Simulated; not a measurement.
# C3H7BOS at 2 levels of theory: results, times and hardware

C3H7BOS (SMILES BC1(S)COC1) has 13 atoms, and is taken here as neutral and with spin multiplicity 1. A run at the r²SCAN-D4/def2-SVP level (123 basis functions) needed 1.6 s, on 2 threads of an Intel Xeon Platinum 8375C (Ice Lake).

Neighbour distances include: C–S 1.85 Å, C–O 1.43 Å, C–C 1.54 Å, B–C 1.57 Å. Single points, computed with an electronic-structure code. Each one ran with 2 threads of an Intel Xeon Platinum 8375C (Ice Lake).
- r²SCAN-D4 (def2-SVP, 123 functions; no search from other starts): 1.6 s; energy −616.26832 hartree, HOMO–LUMO gap 3.42 eV
- HF (STO-3G, 41 functions): 0.26 s; energy −607.64187 hartree

No cost ratio is given, since the runs differ in settings.

The r²SCAN-D4/def2-SVP run was launched with `dft run input.yaml --threads 2 --pin off --max-ram 5220MiB --events-out events.jsonl --progress --plain --runs-dir runs`.

Each time is the wall time of a single run on a shared host, where other jobs can slow it. The times of the program are those of a development build of December 2026. Unless noted, its times include a search for a lower state from other starts. The results hold for the settings shown, and need not be converged.
